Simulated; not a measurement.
# The cost of calculations on C4H7BGe

C4H7BGe (SMILES [GeH3][B]1C=CC=C1) has 13 atoms, and is taken here as neutral and with spin multiplicity 1. A run at the CCSD(T)/def2-SVP level (137 basis functions) needed 44 s, on 2 threads of an Arm Neoverse V2. Every run below took under a minute.

Neighbour distances include: B–Ge 2.06 Å, C–C 1.35 to 1.51 Å, B–C 1.58 Å, Ge–H 1.54 Å. Single points, computed with an electronic-structure code. Hardware for each run: 2 threads of an Arm Neoverse V2.
- MP2 (def2-TZVPP, 301 functions; 14 frozen orbitals): 16 s; energy −2256.57431 hartree, correlation energy −0.98074 hartree
- CCSD(T) (def2-SVP, 137 functions; 14 frozen orbitals): 44 s; energy −2256.05032 hartree, correlation energy −0.91457 hartree

No ratio is drawn from the two times, since the runs differ in settings.

Another geometry was used too. Neighbour distances include: B–Ge 2.00 Å, C–C 1.34 to 1.49 Å, B–C 1.57 Å, Ge–H 1.50 Å. Single point, computed with an electronic-structure code. Settings: def2-SVP (137 functions); no search from other starts. r²SCAN-D4 took 3.3 s on 2 threads of an Arm Neoverse V2. Result: energy −2257.89678 hartree, HOMO–LUMO gap 1.86 eV.

The CCSD(T)/def2-SVP run was launched with `dft run input.yaml --threads 2 --pin off --max-ram 5220MiB --events-out events.jsonl --progress --plain --runs-dir runs`.

Each time is the wall time of a single run on a shared host, where other jobs can slow it. The times of the program are those of a development build of December 2026. Unless noted, its times include a search for a lower state from other starts. The results hold for the settings shown, and need not be converged.
